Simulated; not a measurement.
# How long does CCSD(T) take for CHCl2Si?

CHCl2Si has 5 atoms, and is taken here with a charge of −1 and with spin multiplicity 1. A run at the CCSD(T)/def2-TZVPPD level (204 basis functions) finished in 74 s, on 2 threads of an Arm Neoverse V1.

Neighbour distances: C–Cl 1.77 Å, Si–C 1.77 Å, Si–H 1.54 Å. Single points, computed with an electronic-structure code. Settings: def2-TZVPPD (204 functions). Each one ran with 2 threads of an Arm Neoverse V1.
- PBE-D4: 2.7 s; energy −1248.08140 hartree
- r²SCAN-D4: 5.5 s; energy −1248.53047 hartree
- B3LYP-D4: 4.3 s; energy −1248.70029 hartree
- PBE0-D4: 4.7 s; energy −1248.17327 hartree, HOMO–LUMO gap 4.36 eV
- ωB97M-V: 14 s; energy −1248.56115 hartree
- CCSD(T) (16 frozen orbitals): 74 s; energy −1247.13209 hartree, correlation energy −0.75471 hartree

With matching settings and hardware, r²SCAN-D4 took about 2.1 times as long as PBE-D4, ωB97M-V about 5.1 times and CCSD(T) about 28 times.

The CCSD(T) run was launched with `dft run in.yaml --threads 2 --pin off --events-out ev --progress --plain --max-ram 4352MiB`.

Times are wall-clock times, each measured once on a shared host, where other jobs can slow it. The program was a development build of December 2026, and later builds may differ in speed. Unless noted, its times include a search for a lower state from other starts. Results belong to these settings; their convergence is not shown here.
